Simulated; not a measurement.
# AlPbH2O2F3 at 2 levels of theory: results, times and hardware

The system is a periodic cell of composition AlPbH2O2F3. A run at the r²SCAN level (18 atoms, 5×4×4 k mesh) took 2.0 min, on 1 thread of an Arm Neoverse V1. Every run below took under five minutes.

Cell: 18 atoms, space group P-1, edges of 5.082, 6.397 and 6.923 Å, angles of 74.5°, 89.6° and 72.4°, 11.45 Å³ per atom. Single points with forces, stress, populations and field gradients, computed with an electronic-structure code. Settings: a 5×4×4 k mesh; no spin polarisation. Each one ran with 1 thread of an Arm Neoverse V1.

| Method | Basis | Gap (eV) | Pressure (GPa) | Largest force (eV/Å) | Wall time | Notes |
| --- | --- | --- | --- | --- | --- | --- |
| PBE | PAW, 420 eV | 4.62 | 0.2 | 0.218 | 64 s | also fields on a grid |
| r²SCAN | PAW, 500 eV | 5.08 | −4.0 | 0.577 | 2.0 min |  |

No ratio is drawn from the two times, since the runs differ in settings.

The r²SCAN run was launched with `dft run input.yaml --threads 1 --pin off --max-ram 2560MiB --backend cpu --events-out ev --progress --plain --runs-dir out`.

Each time is the wall time of a single run on a host shared with other jobs, which makes it rough. The times of the program are those of a development build of December 2026. Gaps are read on the k mesh, which can miss the band edges. Results belong to these settings; their convergence is not shown here.
